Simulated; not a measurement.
# What PBE and CCSD(T) cost for AsHS

AsHS has 3 atoms, and is taken here as neutral and with spin multiplicity 3, which need not be its ground state. A run at the CCSD(T)/def2-QZVPP level (189 basis functions) finished in 5.2 min, on 1 thread of an Arm Neoverse V2. Every run below took under ten minutes.

Neighbour distances: As–S 2.10 Å, S–H 1.36 Å. Single points, computed with an electronic-structure code.

| Method | Basis | Energy (hartree) | Correlation energy (hartree) | Wall time | Hardware | Notes |
| --- | --- | --- | --- | --- | --- | --- |
| BLYP | def2-QZVPP (189 functions) | −2634.77002 | – | 4.4 s | 1 thread, Arm Neoverse V2 | unrestricted |
| PBE | def2-QZVPP (189 functions) | −2634.21322 | – | 4.5 s | 1 thread, Arm Neoverse V2 | unrestricted |
| B97M-V | def2-QZVPP (189 functions) | −2634.19538 | – | 20 s | 1 thread, Arm Neoverse V2 | unrestricted |
| r²SCAN | def2-QZVPP (189 functions) | −2634.68072 | – | 11 s | 1 thread, Arm Neoverse V2 | unrestricted |
| HF | def2-QZVPP (189 functions) | −2632.38524 | – | 4.8 s | 1 thread, Arm Neoverse V2 | unrestricted |
| B3LYP | def2-QZVPP (189 functions) | −2634.77736 | – | 7.5 s | 1 thread, Arm Neoverse V2 | unrestricted |
| PBE0 | def2-QZVPP (189 functions) | −2634.30613 | – | 7.0 s | 1 thread, Arm Neoverse V2 | unrestricted |
| ωB97M-V | def2-QZVPP (189 functions) | −2634.56494 | – | 21 s | 1 thread, Arm Neoverse V2 | unrestricted |
| B2PLYP | def2-QZVPP (189 functions) | −2634.18036 | – | 13 s | 1 thread, Arm Neoverse V2 | 19 frozen orbitals; unrestricted |
| CCSD(T) | def2-TZVPP (104 functions) | −2632.64211 | −0.32048 | 4.4 s | 1 × NVIDIA H100 + 2 threads, AMD EPYC 7R13 (Zen 3) | 19 frozen orbitals; restricted open-shell |
| CCSD(T) | def2-QZVPP (189 functions) | −2632.72185 | −0.34337 | 5.2 min | 1 thread, Arm Neoverse V2 | 19 frozen orbitals; restricted open-shell |

No ratio to PBE/def2-QZVPP is drawn for the higher levels, because of different hardware or settings or searches for a lower state.

The CCSD(T)/def2-QZVPP run was launched with `dft run in.yaml --threads 1 --pin off --events-out ev --progress --plain --max-ram 2393MiB`.

Each time is the wall time of a single run on a shared host, where other jobs can slow it. Other jobs may have used the GPU too. The times of the program are those of a development build of December 2026. Unless noted, its times include a search for a lower state from other starts. The results hold for the settings shown, and need not be converged.
